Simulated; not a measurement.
# The cost of calculations on MgAl2

MgAl2 has 3 atoms, and is taken here with a charge of −1 and with spin multiplicity 2. A run at the RPA@PBE/def2-TZVPD level (121 basis functions) finished in 3.3 s, on 4 threads of an Arm Neoverse N1, building on an earlier run. Every run below took under a minute.

Neighbour distances: Al–Al 2.52 Å, Mg–Al 2.71 Å. Single points, run with an electronic-structure code. Settings: def2-TZVPD (121 functions); unrestricted; no search from other starts; started from an earlier run. Hardware for each run: 4 threads of an Arm Neoverse N1.

| Method | Energy (hartree) | Correlation energy (hartree) | Wall time | Notes |
| --- | --- | --- | --- | --- |
| PBE-D4 | −684.55600 | – | 4.9 s |  |
| r²SCAN-D4 | −684.85460 | – | 21 s |  |
| HF | −683.41840 | – | 5.5 s |  |
| HSE06-D4 | −684.59167 | – | 7.0 s |  |
| LC-ωPBE | −684.65083 | – | 16 s |  |
| r²SCANh-D4 | −684.84734 | – | 23 s |  |
| MP2 | −683.72395 | −0.30554 | 4.7 s | 11 frozen orbitals |
| RPA@PBE | −683.96995 | −0.59592 | 3.3 s | 11 frozen orbitals |

No ratio to PBE-D4 is drawn for the higher levels, because of a start from an earlier run. The highest filled level lies above zero in at least one run, where the extra charge is then held only by the finite basis. ⟨S²⟩ of the unrestricted determinant reaches 2.06, against 0.75 for a pure spin state.

The RPA@PBE run was launched with `dft run in.yaml --threads 4 --pin off --events-out ev --progress --plain --max-ram 3916MiB`.

Each time is the wall time of a single run on a host shared with other jobs, which makes it rough. The program was a development build of December 2026, and later builds may differ in speed. The results hold for the settings shown, and need not be converged.
